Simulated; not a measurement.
# C2H5LiMg at 6 levels of theory: results, times and hardware

C2H5LiMg has 9 atoms, and is taken here as neutral and with spin multiplicity 1. A run at the CCSD(T)/def2-TZVPP level (183 basis functions) needed 68 s, on 2 threads of an Arm Neoverse V1. Every run below took under five minutes.

Neighbour distances: Mg–C 2.13 Å, Li–Mg 2.80 Å, C–C 1.53 Å, C–H 1.10 Å. Single points, computed with an electronic-structure code. Settings: def2-TZVPP (183 functions). Each run used 2 threads of an Arm Neoverse V1.
- PBE-D4: 2.2 s; energy −286.55742 hartree
- r²SCAN-D4: 4.5 s; energy −286.72879 hartree
- B3LYP-D4: 2.7 s; energy −286.86048 hartree
- PBE0-D4: 2.7 s; energy −286.59500 hartree, HOMO–LUMO gap 3.05 eV
- ωB97M-V: 9.5 s; energy −286.73996 hartree
- CCSD(T) (3 frozen orbitals): 68 s; energy −286.36162 hartree, correlation energy −0.66030 hartree

With matching settings and hardware, r²SCAN-D4 took about 2.0 times as long as PBE-D4, ωB97M-V about 4.3 times and CCSD(T) about 31 times.

The CCSD(T) run was launched with `dft run in.yaml --threads 2 --pin off --events-out ev --progress --plain --max-ram 4352MiB`.

Times are wall-clock times, each measured once on a host shared with other jobs, which makes it rough. The times of the program are those of a development build of December 2026. Unless noted, its times include a search for a lower state from other starts. The results hold for the settings shown, and need not be converged.
